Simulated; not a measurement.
# The cost of calculations on C2H9NOSi

C2H9NOSi (SMILES NCOC[SiH3]) has 14 atoms, and is taken here as neutral and with spin multiplicity 1. A run at the CCSD(T)/def2-TZVPP level (292 basis functions) took 5.1 min, on 4 threads of an Arm Neoverse V2. Every run below took under ten minutes.

Neighbour distances include: Si–C 1.88 Å, C–O 1.41 Å, C–N 1.44 Å, Si–H 1.49 Å. Single points, run with an electronic-structure code. Each one ran with 4 threads of an Arm Neoverse V2.

| Method | Basis | Energy (hartree) | Correlation energy (hartree) | HOMO–LUMO gap (eV) | Dipole (D) | Wall time | Notes |
| --- | --- | --- | --- | --- | --- | --- | --- |
| PBE-D4 | def2-TZVPP (292 functions) | −500.75889 | – | 5.96 | 2.55 | 2.9 s | also forces |
| r²SCAN-D4 | def2-TZVPP (292 functions) | −501.01843 | – | 6.84 | 2.56 | 5.5 s | also forces |
| PBE0-D4 | def2-TZVPP (292 functions) | −500.80503 | – | 8.25 | – | 3.4 s |  |
| ωB97M-V | def2-TZVPP (292 functions) | −501.04462 | – | 12.10 | 2.53 | 13 s | also forces |
| ωB97X-V | def2-TZVPP (292 functions) | −501.05482 | – | 12.61 | – | 8.5 s |  |
| B2PLYP | def2-TZVPP (292 functions) | −500.87122 | – | – | – | 6.0 s | 9 frozen orbitals |
| MP2 | def2-QZVPP (568 functions) | −500.30333 | −0.99406 | – | – | 33 s | 9 frozen orbitals |
| CCSD(T) | def2-TZVPP (292 functions) | −500.30665 | −1.01664 | – | – | 5.1 min | 9 frozen orbitals |

With matching settings and hardware, r²SCAN-D4/def2-TZVPP took about 1.9 times as long as PBE-D4/def2-TZVPP, and ωB97M-V/def2-TZVPP about 4.4 times. No ratio to PBE-D4/def2-TZVPP is drawn for the other higher levels, since the runs differ in settings.

The CCSD(T)/def2-TZVPP run was launched with `dft run in.yaml --threads 4 --pin off --events-out ev --progress --plain --max-ram 10444MiB`.

Each time is the wall time of a single run on a shared host, where other jobs can slow it. The times of the program are those of a development build of December 2026. Unless noted, its times include a search for a lower state from other starts. The results hold for the settings shown, and need not be converged.
